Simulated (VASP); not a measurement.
# Timings for BaSi24C23: PBE and r²SCAN

The system is a supercell of composition BaSi24C23 with a charge of −2 per cell. A run at the r²SCAN level (48 atoms, 4×4×2 k mesh) needed 5.2 min in VASP, on one NVIDIA H100 GPU and 4 MPI ranks on an AMD EPYC 7R13 (Zen 3).

Cell: 48 atoms, edges of 6.190, 6.190 and 15.170 Å, angles of 90°, 90° and 120°, 10.49 Å³ per atom. Single points with forces and stress, computed with VASP 6.6.1. Settings: a 4×4×2 k mesh; no spin polarisation.
- PBE (plane waves to 520 eV with PAW (Ba_sv, C, Si)): 21 min with 1 MPI rank on an Intel Xeon Platinum 8259CL (Cascade Lake); no gap, largest force 0.206 eV/Å
- r²SCAN (plane waves to 580 eV with PAW (Ba_sv, C, Si); also field gradients): 5.2 min on one NVIDIA H100 GPU and 4 MPI ranks on an AMD EPYC 7R13 (Zen 3); no gap, largest force 0.444 eV/Å

No cost ratio is given, since the runs differ in hardware and settings. The time of r²SCAN includes a first step with PBE, which took 2.4 min.

Each step of the r²SCAN run was launched with `mpirun -np 4 vasp_std > vasp.out`.

Times are wall-clock times, each measured once on a shared host, where other jobs can slow it. Other jobs may have used the GPU too. Results belong to these settings; their convergence is not shown here.
